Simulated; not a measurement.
# What HF and r²SCAN cost for CHClLiSi

CHClLiSi (SMILES [Li][Si+]=CCl) has 5 atoms, and is taken here with a charge of +1 and with spin multiplicity 1. A run at the r²SCAN-D4/def2-SVP level (64 basis functions) needed 0.84 s, on 2 threads of an Arm Neoverse V2.

Neighbour distances: C–Cl 1.74 Å, Si–C 1.77 Å, Li–Si 2.58 Å, C–H 1.08 Å. Single points, computed with an electronic-structure code. Hardware for each run: 2 threads of an Arm Neoverse V2.
- r²SCAN-D4 (def2-SVP, 64 functions; no search from other starts): 0.84 s; energy −795.25190 hartree
- HF (STO-3G, 29 functions): 0.08 s; energy −785.25630 hartree

No cost ratio is given, since the runs differ in settings.

The r²SCAN-D4/def2-SVP run was launched with `dft run input.yaml --threads 2 --pin off --max-ram 4350MiB --events-out events.jsonl --progress --plain --runs-dir runs`.

Times are wall-clock times, each measured once on a host shared with other jobs, which makes it rough. The program was a development build of December 2026, and later builds may differ in speed. Unless noted, its times include a search for a lower state from other starts. Results belong to these settings; their convergence is not shown here.
